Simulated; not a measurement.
# ZnSiH4ClF: results and run times by method

ZnSiH4ClF has 8 atoms, and is taken here as neutral and with spin multiplicity 1. A run at the CCSD(T)/def2-TZVPP level (235 basis functions) needed 64 s, on 8 threads of an Arm Neoverse V1. Every run below took under five minutes.

Neighbour distances: Zn–Cl 2.09 Å, Zn–F 1.75 Å, Si–H 1.48 to 1.51 Å. No bond of normal length joins SiH4 and ZnClF, which come within 2.14 Å. The geometry need not be a minimum. Single points, computed with an electronic-structure code. Hardware for each run: 8 threads of an Arm Neoverse V1.

| Method | Basis | Energy (hartree) | Correlation energy (hartree) | HOMO–LUMO gap (eV) | Wall time | Notes |
| --- | --- | --- | --- | --- | --- | --- |
| BLYP-D4 | def2-TZVPP (235 functions) | −2631.55009 | – | – | 1.1 s |  |
| PBE-D4 | def2-TZVPP (235 functions) | −2630.76643 | – | – | 1.1 s |  |
| B97M-V | def2-TZVPP (235 functions) | −2630.88768 | – | – | 4.1 s |  |
| r²SCAN-D4 | def2-TZVPP (235 functions) | −2631.36171 | – | – | 2.3 s |  |
| HF | STO-3G (45 functions) | −2597.84750 | – | – | 0.35 s |  |
| B3LYP-D4 | def2-TZVPP (235 functions) | −2631.57655 | – | – | 1.5 s |  |
| PBE0-D4 | def2-TZVPP (235 functions) | −2630.85364 | – | 7.63 | 1.6 s |  |
| ωB97M-V | def2-TZVPP (235 functions) | −2631.29489 | – | – | 4.7 s |  |
| PBE-QIDH | def2-TZVPP (235 functions) | −2630.42669 | – | – | 2.8 s | 20 frozen orbitals |
| MP2 | def2-QZVPP (417 functions) | −2629.39762 | −1.17709 | – | 8.0 s | 20 frozen orbitals |
| RPA@PBE | def2-TZVPP (235 functions) | −2629.67887 | −1.61780 | – | 2.5 s | 20 frozen orbitals |
| CCSD(T) | def2-TZVPP (235 functions) | −2629.26490 | −1.11567 | – | 64 s | 20 frozen orbitals |

With matching settings and hardware, PBE-QIDH/def2-TZVPP took about 2.4 times as long as PBE-D4/def2-TZVPP, RPA@PBE/def2-TZVPP about 2.1 times and CCSD(T)/def2-TZVPP about 56 times. No ratio to PBE-D4/def2-TZVPP is drawn for MP2/def2-QZVPP, since the runs differ in settings.

The CCSD(T)/def2-TZVPP run was launched with `dft run in.yaml --threads 8 --pin off --events-out ev --progress --plain --max-ram 19148MiB`.

Times are wall-clock times, each measured once on a host shared with other jobs, which makes it rough. The times of the program are those of a development build of December 2026. Unless noted, its times include a search for a lower state from other starts. Results belong to these settings; their convergence is not shown here.
